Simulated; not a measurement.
# Timings for SiHSeOCl: r²SCAN, CCSD(T) and more

SiHSeOCl (SMILES O=[Si](Cl)[SeH]) has 5 atoms, and is taken here as neutral and with spin multiplicity 1. A run at the CCSD(T)/def2-TZVP level (159 basis functions) needed 48 s, on 2 threads of an Arm Neoverse V1. Every run below took under a minute.

Neighbour distances: Si–Se 2.23 Å, Si–Cl 2.04 Å, Si–O 1.53 Å, Se–H 1.47 Å. Single points, run with an electronic-structure code. Hardware for each run: 2 threads of an Arm Neoverse V1.
- PBE0 (def2-TZVPD, 195 functions; also forces): 7.8 s; energy −3226.58771 hartree, HOMO–LUMO gap 6.38 eV, dipole 3.49 D
- CCSD(T) (def2-TZVP, 159 functions; 20 frozen orbitals): 48 s; energy −3224.72015 hartree, correlation energy −0.85730 hartree

No ratio is drawn from the two times, since the runs differ in settings.

Another geometry was used too. Neighbour distances: Si–Se 2.24 Å, Si–Cl 1.98 Å, Si–O 1.51 Å, Se–H 1.44 Å. Single point, run with an electronic-structure code. Settings: def2-SVP (87 functions); no search from other starts. r²SCAN-D4 took 1.4 s on 2 threads of an Arm Neoverse V1. Result: energy −3226.46984 hartree.

The CCSD(T)/def2-TZVP run was launched with `dft run input.yaml --threads 2 --pin off --max-ram 4350MiB --events-out events.jsonl --progress --plain --runs-dir runs`.

Times are wall-clock times, each measured once on a shared host, where other jobs can slow it. The program was a development build of December 2026, and later builds may differ in speed. Unless noted, its times include a search for a lower state from other starts. The results hold for the settings shown, and need not be converged.
